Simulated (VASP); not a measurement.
# How long does r²SCAN take for Cd16Se15O?

The system is a supercell of composition Cd16Se15O. A run at the r²SCAN level (32 atoms, 3×3×2 k mesh) finished in 4.3 min in VASP, on one NVIDIA H100 GPU and 4 MPI ranks on an AMD EPYC 7R13 (Zen 3).

Cell: 32 atoms, edges of 8.600, 8.600 and 14.040 Å, angles of 90°, 90° and 120°, 28.10 Å³ per atom. Single points with forces and stress, computed with VASP 6.6.1. Settings: a 3×3×2 k mesh; no spin polarisation.
- PBE (plane waves to 520 eV with PAW (Cd, O, Se)): 23 min with 4 MPI ranks on a virtual AMD Turin; gap 0.26 eV, pressure 1.4 GPa, largest force 0.040 eV/Å
- r²SCAN (plane waves to 580 eV with PAW (Cd, O, Se); also field gradients): 4.3 min on one NVIDIA H100 GPU and 4 MPI ranks on an AMD EPYC 7R13 (Zen 3); gap 0.68 eV, pressure −0.2 GPa, largest force 0.045 eV/Å

No ratio is drawn from the two times, since the runs differ in hardware and settings. The time of r²SCAN includes a first step with PBE, which took 1.9 min. A busy host probably lengthened the run of PBE.

Each step of the r²SCAN run was launched with `mpirun -np 4 vasp_std > vasp.out`.

Times are wall-clock times, each measured once on a host shared with other jobs, which makes it rough. Other jobs may have used the GPU too. Gaps lie between the cell's highest filled and lowest empty level on the k mesh. Results belong to these settings; their convergence is not shown here.
